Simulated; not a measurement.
# The cost of calculations on CaAl4

The system is a crystal of composition CaAl4. A relaxation of cell and atoms at the r²SCAN level (5 atoms, 12×12×12 k mesh) took 1.9 min, on 1 thread of an Arm Neoverse V1. Every run below took under five minutes.

Starting cell: 5 atoms, space group I4/mmm, edges of 6.393 Å, angles of 140.5°, 140.5° and 57.1°, 20.94 Å³ per atom. Relaxations of cell and atoms, computed with an electronic-structure code. Settings: a 12×12×12 k mesh; no spin polarisation.
- PBE (plane waves to 420 eV with PAW): 36 s on 1 thread of an Intel Xeon Platinum 8488C (Sapphire Rapids); relaxed volume 21.25 Å³/atom, no gap
- r²SCAN (plane waves to 500 eV with PAW): 1.9 min on 1 thread of an Arm Neoverse V1; relaxed volume 21.03 Å³/atom, no gap

No ratio is drawn from the two times, since the runs differ in hardware and settings.

The r²SCAN run was launched with `dft run input.yaml --threads 1 --pin off --max-ram 2560MiB --backend cpu --events-out ev --progress --plain --runs-dir out`.

Times are wall-clock times, each measured once on a shared host, where other jobs can slow it. The program was a development build of December 2026, and later builds may differ in speed. Results belong to these settings; their convergence is not shown here.
